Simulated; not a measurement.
Timings for Zr5: PBE, MP2 and more

Zr5 has 5 atoms, and is taken here as neutral and with spin multiplicity 3, which need not be its ground state. A run at the MP2/def2-TZVP level (200 basis functions) finished in 24 s, on 4 threads of an Arm Neoverse V2, building on an earlier run. Every run below took under five minutes.

Neighbour distances: Zr–Zr 2.77 to 2.83 Å. Single points, computed with an electronic-structure code. Settings: unrestricted; no search from other starts. Hardware for each run: 4 threads of an Arm Neoverse V2.

Method        Basis                      Energy (hartree)  Correlation energy (hartree)  Wall time  Notes
PBE-D4        def2-TZVP (200 functions)  −235.17506        –                             33 s       core potential; started from an earlier run
r²SCAN-D4     def2-TZVP (200 functions)  −235.15015        –                             89 s       core potential; started from an earlier run
HF            STO-3G (135 functions)     −17515.80323      –                             75 s
CAM-B3LYP-D4  def2-TZVP (200 functions)  −234.70622        –                             48 s       core potential; started from an earlier run
HSE06-D4      def2-TZVP (200 functions)  −234.97429        –                             39 s       core potential; started from an earlier run
PBE0-D4       def2-TZVP (200 functions)  −234.97318        –                             43 s       core potential; started from an earlier run
MP2           def2-TZVP (200 functions)  −233.81256        −1.53908                      24 s       no frozen orbitals; core potential; started from an earlier run

No ratio to PBE-D4/def2-TZVP is drawn for the higher levels, because of a start from an earlier run. ⟨S²⟩ of the unrestricted determinant reaches 6.61, against 2.00 for a pure spin state.

The MP2/def2-TZVP run was launched with:
    dft run in.yaml --threads 4 --pin off --events-out ev --progress --plain --max-ram 4787MiB

Each time is the wall time of a single run on a shared host, where other jobs can slow it. The program was a development build of December 2026, and later builds may differ in speed. The results hold for the settings shown, and need not be converged.
